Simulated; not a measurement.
# Ge2Sb2Te: results and run times by method

The system is a crystal of composition Ge2Sb2Te. A run at the r²SCAN level (5 atoms, 12×12×12 k mesh) finished in 80 s, on 1 thread of an Intel Xeon Platinum 8488C (Sapphire Rapids). Every run below took under ten minutes.

Starting cell: 5 atoms, space group R-3m, edges of 8.770 Å, angles of 28.1°, 26.42 Å³ per atom. Relaxation of cell and atoms, computed with an electronic-structure code. Settings: plane waves to 420 eV with PAW; a 12×12×12 k mesh; no spin polarisation. PBE took 5.6 min on 1 thread of an Intel Xeon Platinum 8488C (Sapphire Rapids). Result: relaxed volume 26.32 Å³/atom, no gap.

Another cell: 5 atoms, space group R-3m, edges of 8.952 Å, angles of 27.1°, 26.32 Å³ per atom. Single point with forces and stress, run with an electronic-structure code. Settings: plane waves to 500 eV with PAW; a 12×12×12 k mesh; no spin polarisation. r²SCAN took 80 s on 1 thread of an Intel Xeon Platinum 8488C (Sapphire Rapids). Result: no gap, pressure −1.5 GPa, largest force 0.093 eV/Å.

The r²SCAN run was launched with `dft run input.yaml --threads 1 --pin off --max-ram 2560MiB --backend cpu --events-out ev --progress --plain --runs-dir out`.

Each time is the wall time of a single run on a host shared with other jobs, which makes it rough. The times of the program are those of a development build of December 2026. The results hold for the settings shown, and need not be converged.
